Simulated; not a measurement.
# How long does CCSD(T) take for C2H5AlBF?

C2H5AlBF (SMILES C[B]1[AlH][CH]1F) has 10 atoms, and is taken here as neutral and with spin multiplicity 1. A run at the CCSD(T)/def2-TZVPP level (236 basis functions) finished in 10 min, on 2 threads of an Arm Neoverse V2.

Neighbour distances include: Al–C 2.15 Å, Al–B 1.98 Å, C–F 1.36 Å, B–C 1.46 to 1.56 Å. Single points, run with an electronic-structure code. Each one ran with 2 threads of an Arm Neoverse V2.

| Method | Basis | Energy (hartree) | Correlation energy (hartree) | HOMO–LUMO gap (eV) | Dipole (D) | Wall time | Notes |
| --- | --- | --- | --- | --- | --- | --- | --- |
| BLYP-D4 | def2-TZVPP (236 functions) | −446.32116 | – | 3.48 | – | 2.9 s |  |
| revPBE-D4 | def2-TZVPP (236 functions) | −446.27055 | – | 3.57 | – | 3.0 s |  |
| B97M-V | def2-TZVPP (236 functions) | −446.28615 | – | 3.93 | – | 14 s |  |
| r²SCAN-D4 | def2-TZVPP (236 functions) | −446.22946 | – | 3.99 | 2.56 | 7.5 s | also forces |
| BHLYP-D4 | def2-TZVPP (236 functions) | −446.26322 | – | 6.98 | – | 4.4 s |  |
| HSE06-D4 | def2-TZVPP (236 functions) | −446.00720 | – | 4.58 | – | 4.5 s |  |
| PBE0-D4 | def2-TZVPP (236 functions) | −446.02405 | – | 5.34 | – | 4.4 s |  |
| PBE-QIDH | def2-TZVPP (236 functions) | −445.89466 | – | – | – | 8.5 s | 9 frozen orbitals |
| MP2 | def2-QZVPP (448 functions) | −445.52842 | −0.82850 | – | – | 32 s | 9 frozen orbitals |
| RPA@PBE | def2-TZVPP (236 functions) | −445.89970 | −1.27415 | – | – | 8.5 s | 9 frozen orbitals |
| CCSD(T) | def2-TZVPP (236 functions) | −445.52474 | −0.84071 | – | – | 10 min | 9 frozen orbitals |

With matching settings and hardware, PBE-QIDH/def2-TZVPP took about 2.9 times as long as BLYP-D4/def2-TZVPP, RPA@PBE/def2-TZVPP about 2.9 times and CCSD(T)/def2-TZVPP about 210 times. No ratio to BLYP-D4/def2-TZVPP is drawn for r²SCAN-D4/def2-TZVPP or MP2/def2-QZVPP, since the runs differ in settings.

The CCSD(T)/def2-TZVPP run was launched with `dft run in.yaml --threads 2 --pin off --events-out ev --progress --plain --max-ram 4352MiB`.

Each time is the wall time of a single run on a shared host, where other jobs can slow it. The program was a development build of December 2026, and later builds may differ in speed. Unless noted, its times include a search for a lower state from other starts. Results belong to these settings; their convergence is not shown here.
